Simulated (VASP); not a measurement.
# The cost of calculations on V2O5

The system is a crystal of composition V2O5. A run at the r²SCAN level (14 atoms, 4×2×7 k mesh) took 26 min in VASP, with 1 MPI rank on an Intel Xeon Platinum 8259CL (Cascade Lake).

Cell: 14 atoms, space group Pbam, edges of 5.721, 10.713 and 3.325 Å, angles of 90°, 14.56 Å³ per atom. Single points with forces, stress and field gradients, run with VASP 6.6.1. Settings: plane waves to 520 eV with PAW (O, V_sv); a 4×2×7 k mesh; no spin polarisation.
- LDA: 7.9 min with 1 MPI rank on an Intel Xeon Platinum 8375C (Ice Lake); gap 1.12 eV, pressure −12.1 GPa, largest force 1.171 eV/Å
- PBE: 9.4 min with 1 MPI rank on an Intel Xeon Platinum 8488C (Sapphire Rapids); gap 1.18 eV, pressure −4.5 GPa, largest force 0.902 eV/Å
- r²SCAN: 26 min with 1 MPI rank on an Intel Xeon Platinum 8259CL (Cascade Lake); gap 1.43 eV, pressure −8.6 GPa, largest force 1.196 eV/Å

No ratio to PBE is drawn for r²SCAN, since the runs differ in hardware and settings. From PBE to r²SCAN the gap goes from 1.18 to 1.43 eV. The forces show that the atoms are well away from equilibrium. The time of r²SCAN includes a first step with PBE, which took 7.3 min.

Each step of the r²SCAN run was launched with `mpirun -np 1 vasp_std > vasp.out`.

Times are wall-clock times, each measured once on a host shared with other jobs, which makes it rough. Gaps are read on the k mesh, which can miss the band edges. The results hold for the settings shown, and need not be converged.
